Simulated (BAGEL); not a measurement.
# Timings for C3H4Cl: HF, B3LYP and more

C3H4Cl has 8 atoms, and is taken here with a charge of +1 and with spin multiplicity 1. A run at the B3LYP/6-311+G** level (120 basis functions) took 14 s in BAGEL, on 1 thread of an Arm Neoverse V1.

Neighbour distances: C–Cl 1.79 Å, C–C 1.29 to 1.52 Å, C–H 1.06 to 1.09 Å. Single points, computed with BAGEL 1.2.2. Settings: 6-311+G** (120 functions); density fitting with qzvpp-jkfit. Each one ran with 1 thread of an Arm Neoverse V1.

| Method | Energy (hartree) | HOMO–LUMO gap (eV) | Wall time |
| --- | --- | --- | --- |
| HF | −575.04263 | 9.69 | 2.1 s |
| B3LYP | −576.53440 | 2.18 | 14 s |
| PBE0 | −576.21356 | 2.58 | 14 s |

No ratio to HF is drawn for B3LYP or PBE0, because of a very short run.

The B3LYP run was launched with `BAGEL_NUM_THREADS=1 BAGEL dft.json > dft.out`.

Each time is the wall time of a single run on a host shared with other jobs, which makes it rough. The results hold for the settings shown, and need not be converged.
